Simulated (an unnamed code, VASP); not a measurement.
How long does r²SCAN take for Ti3C?

The system is a crystal of composition Ti3C. A relaxation of cell and atoms at the r²SCAN level (4 atoms, 18×18×18 k mesh) needed 6.1 min in the unnamed code, on 1 thread of an Intel Xeon Platinum 8259CL (Cascade Lake).

Starting cell: 4 atoms, space group I4/mmm, edges of 4.736 Å, angles of 135.6°, 135.6° and 64.7°, 12.84 Å³ per atom. Relaxation of cell and atoms, run with the unnamed code. Settings: plane waves to 500 eV with PAW; an 18×18×18 k mesh; no spin polarisation. r²SCAN took 6.1 min on 1 thread of an Intel Xeon Platinum 8259CL (Cascade Lake). Result: relaxed volume 12.91 Å³/atom, no gap.

Starting cell: 4 atoms, space group I4/mmm, edges of 4.577 Å, angles of 130.3°, 130.3° and 73°, 13.63 Å³ per atom. Relaxation of cell and atoms, computed with VASP 6.6.1. Settings: plane waves to 600 eV with PAW (C, Ti_sv); a 7×7×7 k mesh; no spin polarisation; PBE. Result: relaxed volume 13.06 Å³/atom, no gap.

The r²SCAN run was launched with:
    dft run input.yaml --threads 1 --pin off --max-ram 2560MiB --backend cpu --events-out ev --progress --plain --runs-dir out

Each time is the wall time of a single run on a host shared with other jobs, which makes it rough. The times of the unnamed code are those of a development build of December 2026. Results belong to these settings; their convergence is not shown here.
